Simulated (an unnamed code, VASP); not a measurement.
# How long does HSE06 take for ZnGa12P12?

The system is a supercell of composition ZnGa12P12 with a charge of +2 per cell. A run at the HSE06 level (25 atoms, 1×1×1 shifted k mesh) finished in 17 min in VASP, with 1 MPI rank on an AMD EPYC 7R43 (Zen 3).

Cell: 25 atoms, edges of 7.691, 7.691 and 11.537 Å, angles of 60°, 19.30 Å³ per atom. Single point with forces and stress, computed with VASP 6.6.1. Settings: plane waves to 400 eV with PAW (Ga_d, P, Zn); a 1×1×1 shifted k mesh; no spin polarisation; symmetry off. HSE06 (PRECFOCK = Fast) took 17 min with 1 MPI rank on an AMD EPYC 7R43 (Zen 3). Result: largest force 0.106 eV/Å.

The time of HSE06 includes a first step with PBE, which took 1.8 min.

The cell is the same as above. Single point with forces, populations and analysis of states, run with the unnamed code. Settings: plane waves to 500 eV with PAW; a 1×1×1 shifted k mesh; no spin polarisation; symmetry off; r²SCAN. Result: gap 1.54 eV, largest force 0.081 eV/Å.

Each step of the HSE06 run was launched with `mpirun -np 1 vasp_std > vasp.out`.

Times are wall-clock times, each measured once on a shared host, where other jobs can slow it. The unnamed code was a development build of December 2026. Gaps lie between the cell's highest filled and lowest empty level on the k mesh. The 1×1×1 mesh is coarse, and a denser one would cost more. Results belong to these settings; their convergence is not shown here.
